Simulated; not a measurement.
# What HF and r²SCAN cost for CH6AlMgN

CH6AlMgN (SMILES [CH3][Al]([NH2])[MgH]) has 10 atoms, and is taken here as neutral and with spin multiplicity 1. A run at the r²SCAN-D4/def2-SVP level (94 basis functions) finished in 2.0 s, on 2 threads of an Arm Neoverse V1.

Neighbour distances include: Mg–Al 2.54 Å, Al–N 1.80 Å, Al–C 2.01 Å, Mg–H 1.72 Å. Single points, run with an electronic-structure code. Each one ran with 2 threads of an Arm Neoverse V1.
- r²SCAN-D4 (def2-SVP, 94 functions; no search from other starts): 2.0 s; energy −538.65477 hartree
- HF (STO-3G, 34 functions): 0.12 s; energy −530.74792 hartree

No ratio is drawn from the two times, since the runs differ in settings.

The r²SCAN-D4/def2-SVP run was launched with `dft run input.yaml --threads 2 --pin off --max-ram 4350MiB --events-out events.jsonl --progress --plain --runs-dir runs`.

Each time is the wall time of a single run on a shared host, where other jobs can slow it. The program was a development build of December 2026, and later builds may differ in speed. Unless noted, its times include a search for a lower state from other starts. The results hold for the settings shown, and need not be converged.
